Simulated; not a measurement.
# How long does PBE0 take for C2H6GaN?

C2H6GaN has 10 atoms, and is taken here with a charge of +1 and with spin multiplicity 2. A run at the PBE0-D4/def2-TZVP level (177 basis functions) took 8.0 s, on 4 threads of an Arm Neoverse V2, building on an earlier run.

Neighbour distances: Ga–C 2.09 Å, C–N 1.17 to 1.41 Å, Ga–H 1.57 Å, C–H 1.10 Å. Single points, run with an electronic-structure code. Settings: def2-TZVP (177 functions); unrestricted; no search from other starts; started from an earlier run. Hardware for each run: 4 threads of an Arm Neoverse V2.
- PBE-D4: 2.5 s; energy −2058.60678 hartree
- r²SCAN-D4: 13 s; energy −2058.97687 hartree
- PBE0-D4: 8.0 s; energy −2058.64773 hartree

No ratio to PBE-D4 is drawn for r²SCAN-D4 or PBE0-D4, because of a start from an earlier run.

The PBE0-D4 run was launched with `dft run in.yaml --threads 4 --pin off --events-out ev --progress --plain --max-ram 3916MiB`.

Times are wall-clock times, each measured once on a shared host, where other jobs can slow it. The program was a development build of December 2026, and later builds may differ in speed. Results belong to these settings; their convergence is not shown here.
